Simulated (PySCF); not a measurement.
# AlH2Cl2 at 2 levels of theory: results, times and hardware

AlH2Cl2 (SMILES [Cl][AlH2-][Cl]) has 5 atoms, and is taken here with a charge of −1 and with spin multiplicity 1. An NMR calculation at the PBE0/pcSseg-1 level (82 basis functions) finished in 3.1 s in PySCF, on 1 thread of an Intel Xeon Platinum 8259CL (Cascade Lake). Every run below took under ten seconds.

Neighbour distances: Al–Cl 2.23 Å, Al–H 1.61 Å. NMR calculation, run with PySCF 2.14.0 (with in-house routines). Settings: pcSseg-1 (82 functions); density fitting. PBE0 took 3.1 s on 1 thread of an Intel Xeon Platinum 8259CL (Cascade Lake). Result: mean H shielding 27.07 ppm, HOMO–LUMO gap 8.21 eV.

The geometry is the same as above. Single point, run with PySCF 2.14.0 (with in-house routines). Settings: ma-def2-TZVP (135 functions); density fitting. ωB97X-D3(BJ) took 3.2 s on 1 thread of an Intel Xeon Platinum 8259CL (Cascade Lake). Result: energy −1164.32738 hartree, HOMO–LUMO gap 9.67 eV.

Times are wall-clock times, each measured once on a shared host, where other jobs can slow it. Results belong to these settings; their convergence is not shown here.
